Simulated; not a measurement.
# The cost of calculations on AlBH4O2F2

AlBH4O2F2 has 10 atoms, and is taken here as neutral and with spin multiplicity 1. A geometry optimisation at the PBE0/def2-SVP level (108 basis functions) finished in 2.2 min, on 2 threads of an Intel Xeon Platinum 8259CL (Cascade Lake). Every run below took under five minutes.

Neighbour distances at the start include: Al–O 1.73 Å, B–F 1.33 Å, B–O 1.37 Å, Al–H 1.58 Å. No bond of normal length joins AlBH2OF2 and H2O, which come within 2.21 Å. Geometry optimisation, run with an electronic-structure code. Settings: def2-SVP (108 functions). PBE0 took 2.2 min on 2 threads of an Intel Xeon Platinum 8259CL (Cascade Lake). Result: energy −619.17503 hartree, dipole 3.00 D.

Neighbour distances at the start include: Al–O 1.71 Å, B–F 1.32 Å, B–O 1.37 Å, Al–H 1.57 Å. No bond of normal length joins AlBH2OF2 and H2O, which come within 2.21 Å. Geometry optimisation, computed with an electronic-structure code. Settings: def2-SVP (108 functions). CAM-B3LYP took 30 s on 4 threads of an Arm Neoverse V2. Result: energy −619.57670 hartree, dipole 3.83 D.

The PBE0 run was launched with `dft run input.yaml --threads 2 --pin off --max-ram 3072MiB --backend cpu --events-out ev --progress --plain --runs-dir out`.

Each time is the wall time of a single run on a shared host, where other jobs can slow it. The times of the program are those of a development build of December 2026. Unless noted, its times include a search for a lower state from other starts. The results hold for the settings shown, and need not be converged.
